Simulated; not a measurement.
# The cost of calculations on AlSnSiH5ClF

AlSnSiH5ClF has 10 atoms, and is taken here as neutral and with spin multiplicity 1. A run at the r²SCAN-D4/def2-SVP level (119 basis functions) finished in 1.8 s, on 2 threads of an Intel Xeon 6975P-C (Granite Rapids). Every run below took under ten seconds.

Neighbour distances include: Sn–Cl 2.63 Å, Sn–Si 2.84 Å, Al–Cl 2.13 Å, Al–Si 2.53 Å. Single points, run with an electronic-structure code. Hardware for each run: 2 threads of an Intel Xeon 6975P-C (Granite Rapids).

| Method | Basis | Energy (hartree) | HOMO–LUMO gap (eV) | Wall time | Notes |
| --- | --- | --- | --- | --- | --- |
| r²SCAN-D4 | def2-SVP (119 functions) | −1308.92902 | 3.30 | 1.8 s | no search from other starts; core potential |
| HF | STO-3G (64 functions) | −7043.54837 | – | 0.63 s |  |

No ratio is drawn from the two times, since the runs differ in settings.

The r²SCAN-D4/def2-SVP run was launched with `dft run input.yaml --threads 2 --pin off --max-ram 4350MiB --events-out events.jsonl --progress --plain --runs-dir runs`.

Times are wall-clock times, each measured once on a host shared with other jobs, which makes it rough. The program was a development build of December 2026, and later builds may differ in speed. Unless noted, its times include a search for a lower state from other starts. Results belong to these settings; their convergence is not shown here.
